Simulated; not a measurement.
# What PBE and r²SCAN cost for SrAg4Sb2

The system is a crystal of composition SrAg4Sb2. A run at the r²SCAN level (7 atoms, 8×8×8 k mesh) took 2.0 min, on 1 thread of an AMD EPYC 7R43 (Zen 3).

Starting cell: 7 atoms, space group Cmmm, edges of 8.124, 8.124 and 4.565 Å, angles of 90°, 90° and 147°, 23.44 Å³ per atom. Relaxation of cell and atoms, computed with an electronic-structure code. Settings: plane waves to 420 eV with PAW; a 4×4×4 k mesh; no spin polarisation. PBE took 51 s on 1 thread of an AMD EPYC 7R43 (Zen 3). Result: relaxed volume 23.93 Å³/atom, no gap.

Another cell: 7 atoms, space group Cmmm, edges of 8.564, 8.564 and 4.558 Å, angles of 90°, 90° and 149.4°, 24.28 Å³ per atom. Single point with forces and stress, computed with an electronic-structure code. Settings: plane waves to 500 eV with PAW; an 8×8×8 k mesh; no spin polarisation. r²SCAN took 2.0 min on 1 thread of an AMD EPYC 7R43 (Zen 3). Result: no gap, pressure −1.3 GPa, largest force 0.089 eV/Å.

The r²SCAN run was launched with `dft run input.yaml --threads 1 --pin off --max-ram 2560MiB --backend cpu --events-out ev --progress --plain --runs-dir out`.

Each time is the wall time of a single run on a shared host, where other jobs can slow it. The times of the program are those of a development build of December 2026. Results belong to these settings; their convergence is not shown here.
